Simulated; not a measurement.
# Timings for C6H5FSe: r²SCAN, CCSD(T) and more

C6H5FSe (SMILES C=Cc1c[se]c(F)c1) has 13 atoms, and is taken here as neutral and with spin multiplicity 1. A run at the CCSD(T)/def2-SVP level (155 basis functions) needed 2.7 min, on 2 threads of an Arm Neoverse V1. Every run below took under five minutes.

Neighbour distances: C–Se 1.87 to 1.89 Å, C–F 1.33 Å, C–C 1.34 to 1.46 Å, C–H 1.09 to 1.10 Å. Single points, computed with an electronic-structure code. Each run used 2 threads of an Arm Neoverse V1.

| Method | Basis | Energy (hartree) | Correlation energy (hartree) | Wall time | Notes |
| --- | --- | --- | --- | --- | --- |
| MP2 | def2-TZVPP (335 functions) | −2730.93253 | −1.46785 | 38 s | 16 frozen orbitals |
| CCSD(T) | def2-SVP (155 functions) | −2730.07239 | −1.28713 | 2.7 min | 16 frozen orbitals |

No cost ratio is given, since the runs differ in settings.

Another geometry was used too. Neighbour distances: C–Se 1.85 to 1.87 Å, C–F 1.34 Å, C–C 1.33 to 1.45 Å, C–H 1.07 to 1.08 Å. Single point, computed with an electronic-structure code. Settings: def2-SVP (155 functions); no search from other starts. r²SCAN-D4 took 5.7 s on 2 threads of an Arm Neoverse V1. Result: energy −2732.26656 hartree, HOMO–LUMO gap 3.60 eV.

The CCSD(T)/def2-SVP run was launched with `dft run input.yaml --threads 2 --pin off --max-ram 5220MiB --events-out events.jsonl --progress --plain --runs-dir runs`.

Each time is the wall time of a single run on a host shared with other jobs, which makes it rough. The program was a development build of December 2026, and later builds may differ in speed. Unless noted, its times include a search for a lower state from other starts. The results hold for the settings shown, and need not be converged.
